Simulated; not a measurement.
What HF and r²SCAN cost for C2H7B2

C2H7B2 (SMILES B[CH+]CB) has 11 atoms, and is taken here with a charge of +1 and with spin multiplicity 1. A run at the r²SCAN-D4/def2-SVP level (91 basis functions) took 1.5 s, on 2 threads of an Arm Neoverse V1.

Neighbour distances: C–C 1.41 Å, B–C 1.50 to 1.62 Å, C–H 1.09 to 1.10 Å, B–H 1.16 to 1.17 Å. Single points, computed with an electronic-structure code. Hardware for each run: 2 threads of an Arm Neoverse V1.

Method     Basis                    Energy (hartree)  Wall time  Notes
r²SCAN-D4  def2-SVP (91 functions)  −129.55081        1.5 s      no search from other starts
HF         STO-3G (27 functions)    −127.33592        0.12 s

No cost ratio is given, since the runs differ in settings.

The r²SCAN-D4/def2-SVP run was launched with:
    dft run input.yaml --threads 2 --pin off --max-ram 4350MiB --events-out events.jsonl --progress --plain --runs-dir runs

Times are wall-clock times, each measured once on a shared host, where other jobs can slow it. The times of the program are those of a development build of December 2026. Unless noted, its times include a search for a lower state from other starts. Results belong to these settings; their convergence is not shown here.
